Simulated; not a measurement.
How long does CCSD(T) take for C4H5N3O?

C4H5N3O (SMILES Nn1cnc(C=O)c1) has 13 atoms, and is taken here as neutral and with spin multiplicity 1. A run at the CCSD(T)/def2-SVP level (137 basis functions) took 84 s, on 2 threads of an Intel Xeon at 2.5 GHz (Skylake/Cascade Lake). Every run below took under five minutes.

Neighbour distances include: C–O 1.21 Å, N–N 1.39 Å, C–N 1.31 to 1.38 Å, C–C 1.39 to 1.47 Å. Single points, computed with an electronic-structure code. Each one ran with 2 threads of an Intel Xeon at 2.5 GHz (Skylake/Cascade Lake).

Method   Basis                       Energy (hartree)  Correlation energy (hartree)  Wall time  Notes
MP2      def2-TZVPP (318 functions)  −394.15380        −1.46133                      37 s       8 frozen orbitals
CCSD(T)  def2-SVP (137 functions)    −393.51109        −1.26851                      84 s       8 frozen orbitals

No ratio is drawn from the two times, since the runs differ in settings.

Another geometry was used too. Neighbour distances include: C–O 1.20 Å, N–N 1.39 Å, C–N 1.29 to 1.37 Å, C–C 1.38 to 1.45 Å. Single point, run with an electronic-structure code. Settings: def2-SVP (137 functions); no search from other starts. r²SCAN-D4 took 6.0 s on 2 threads of an Intel Xeon at 2.5 GHz (Skylake/Cascade Lake). Result: energy −394.35562 hartree, HOMO–LUMO gap 3.77 eV.

The CCSD(T)/def2-SVP run was launched with:
    dft run input.yaml --threads 2 --pin off --max-ram 5220MiB --events-out events.jsonl --progress --plain --runs-dir runs

Times are wall-clock times, each measured once on a host shared with other jobs, which makes it rough. The program was a development build of December 2026, and later builds may differ in speed. Unless noted, its times include a search for a lower state from other starts. The results hold for the settings shown, and need not be converged.
